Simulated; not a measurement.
HfN3H7O at 2 levels of theory: results, times and hardware

HfN3H7O has 12 atoms, and is taken here as neutral and with spin multiplicity 1. A geometry optimisation at the PBE0-D4/def2-TZVP level (206 basis functions) finished in 93 s, on 4 threads of an Arm Neoverse V2.

Neighbour distances at the start include: Hf–O 1.89 Å, Hf–N 2.02 to 2.04 Å, Hf–H 2.44 Å, O–H 0.96 Å. Geometry optimisation, computed with an electronic-structure code. Settings: def2-TZVP (206 functions); core potential. PBE0-D4 took 93 s on 4 threads of an Arm Neoverse V2. Result: energy −291.72776 hartree, dipole 0.60 D.

Another geometry was used too. Neighbour distances include: Hf–O 1.89 Å, Hf–N 2.02 to 2.04 Å, Hf–H 2.43 Å, O–H 0.96 Å. Single point, run with an electronic-structure code. Settings: def2-SVP (123 functions); no search from other starts; core potential. r²SCAN-D4 took 5.1 s on 2 threads of an Arm Neoverse N1. Result: energy −291.56824 hartree, HOMO–LUMO gap 5.36 eV.

The PBE0-D4/def2-TZVP run was launched with:
    dft run in.yaml --threads 4 --pin off --events-out ev --progress --plain --max-ram 11315MiB

Times are wall-clock times, each measured once on a host shared with other jobs, which makes it rough. The program was a development build of December 2026, and later builds may differ in speed. Unless noted, its times include a search for a lower state from other starts. The results hold for the settings shown, and need not be converged.
